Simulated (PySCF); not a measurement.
# C2H5F2Sb: results and run times by method

C2H5F2Sb has 10 atoms, and is taken here as neutral and with spin multiplicity 1. A run at the CCSD(T)/def2-SVP level (107 basis functions) finished in 4.1 min in PySCF, on 1 thread of an Arm Neoverse V1. Every run below took under five minutes.

Neighbour distances: Sb–F 1.91 Å, C–Sb 2.14 Å, C–C 1.52 Å, C–H 1.09 Å. No bond of normal length joins C2H4F2Sb and H, which come within 2.40 Å. The geometry need not be a minimum. Single points, run with PySCF 2.14.0. Settings: def2-SVP (107 functions); core potential. Each one ran with 1 thread of an Arm Neoverse V1.

| Method | Energy (hartree) | Correlation energy (hartree) | HOMO–LUMO gap (eV) | Dipole (D) | Wall time | Notes |
| --- | --- | --- | --- | --- | --- | --- |
| PBE | −518.51895 | – | 2.09 | 4.27 | 52 s |  |
| SVWN5 | −516.44422 | – | 2.11 | 4.13 | 32 s |  |
| M06-L | −518.95187 | – | 2.25 | 4.83 | 98 s |  |
| r²SCAN | −518.77386 | – | 2.30 | 4.54 | 1.8 min |  |
| B3LYP | −518.89474 | – | 3.37 | 4.65 | 49 s |  |
| PBE0 | −518.52442 | – | 3.72 | 4.56 | 46 s |  |
| CCSD(T) | −517.27899 | −0.88786 | – | – | 4.1 min | 8 frozen orbitals |

On like hardware and at like settings, r²SCAN took about 2.1 times as long as PBE, PBE0 about 0.89 times and CCSD(T) about 4.7 times. A ratio under one can come from fewer iterations or a quieter host.

The CCSD(T) run was launched with `OMP_NUM_THREADS=1 python run.py`.

Each time is the wall time of a single run on a host shared with other jobs, which makes it rough. The results hold for the settings shown, and need not be converged.
